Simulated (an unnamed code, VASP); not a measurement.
YScO3 at 2 levels of theory: results, times and hardware

The system is a crystal of composition YScO3. A relaxation of cell and atoms at the r²SCAN+rVV10 level (10 atoms, 6×6×6 k mesh) finished in 66 s in the unnamed code, on 4 threads of an Arm Neoverse V1.

Starting cell: 10 atoms, space group R3c, edges of 5.730 Å, angles of 57.8°, 12.62 Å³ per atom. Relaxation of cell and atoms, run with the unnamed code. Settings: plane waves to 500 eV with PAW; a 6×6×6 k mesh; no spin polarisation. r²SCAN+rVV10 took 66 s on 4 threads of an Arm Neoverse V1. Result: relaxed volume 12.72 Å³/atom, gap 5.10 eV.

The cell is the same as at the start above. Single point with forces and stress, run with VASP 6.6.1. Settings: plane waves to 600 eV with PAW (O, Sc_sv, Y_sv); a 4×4×4 k mesh; no spin polarisation; PBEsol. Result: gap 4.55 eV, pressure 0.4 GPa, largest force 0.038 eV/Å.

The r²SCAN+rVV10 run was launched with:
    dft run input.yaml --threads 4 --pin off --max-ram 4608MiB --backend cpu --events-out ev --progress --plain --runs-dir out

Times are wall-clock times, each measured once on a host shared with other jobs, which makes it rough. The unnamed code was a development build of December 2026, and later builds may differ in speed. Gaps are read on the k mesh, which can miss the band edges. Results belong to these settings; their convergence is not shown here.
